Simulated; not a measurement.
# How long does HSE06 take for Sc7Al9N16?

The system is a periodic cell of composition Sc7Al9N16. A run at the HSE06 level (96 atoms, 1×1×1 k mesh) took 7.2 min, on 7 threads of an Arm Neoverse V2. Every run below took under ten minutes.

Cell: 96 atoms, space group P1, edges of 10.045, 11.590 and 9.692 Å, angles of 90°, 11.75 Å³ per atom. Single point with forces, populations and analysis of states, computed with an electronic-structure code. Settings: plane waves to 420 eV with PAW; a 1×1×1 k mesh; no spin polarisation. HSE06 took 7.2 min on 7 threads of an Arm Neoverse V2. Result: gap 4.06 eV, largest force 0.314 eV/Å.

Starting cell: 96 atoms, space group P1, edges of 10.104, 11.667 and 9.500 Å, angles of 90°, 11.67 Å³ per atom. Relaxation of the atoms and part of the cell, computed with an electronic-structure code. Further output: populations. Settings: plane waves to 420 eV with PAW; a 1×1×1 shifted k mesh; no spin polarisation. PBEsol took 1.8 min on 7 threads of an Arm Neoverse V2. Result: relaxed volume 11.75 Å³/atom, gap 3.39 eV.

Each time is the wall time of a single run on a shared host, where other jobs can slow it. The program was a development build of December 2026, and later builds may differ in speed. Gaps are read on the k mesh, which can miss the band edges. Results belong to these settings; their convergence is not shown here.
